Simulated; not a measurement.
# What B97M-V and CAM-B3LYP cost for C3H7FS

C3H7FS has 12 atoms, and is taken here with a charge of +1 and with spin multiplicity 2. A run at the CAM-B3LYP-D3(BJ)-ATM/aug-cc-pVTZ level (395 basis functions) needed 15 s, on 4 threads of an Arm Neoverse V2. Every run below took under a minute.

Neighbour distances: C–S 1.78 to 1.81 Å, C–F 1.38 Å, C–C 1.52 Å, C–H 1.09 Å. Single points, run with an electronic-structure code. Each one ran with 4 threads of an Arm Neoverse V2.
- B97M-V (def2-SVPD, 166 functions; restricted open-shell): 17 s; energy −615.79833 hartree
- CAM-B3LYP-D3(BJ)-ATM (aug-cc-pVTZ, 395 functions; unrestricted; no search from other starts; also forces): 15 s; energy −616.24671 hartree

No cost ratio is given, since the runs differ in settings.

The CAM-B3LYP-D3(BJ)-ATM/aug-cc-pVTZ run was launched with `dft run in.yaml --threads 4 --pin off --events-out ev --progress --plain --max-ram 10444MiB`.

Times are wall-clock times, each measured once on a shared host, where other jobs can slow it. The program was a development build of December 2026, and later builds may differ in speed. Unless noted, its times include a search for a lower state from other starts. Results belong to these settings; their convergence is not shown here.
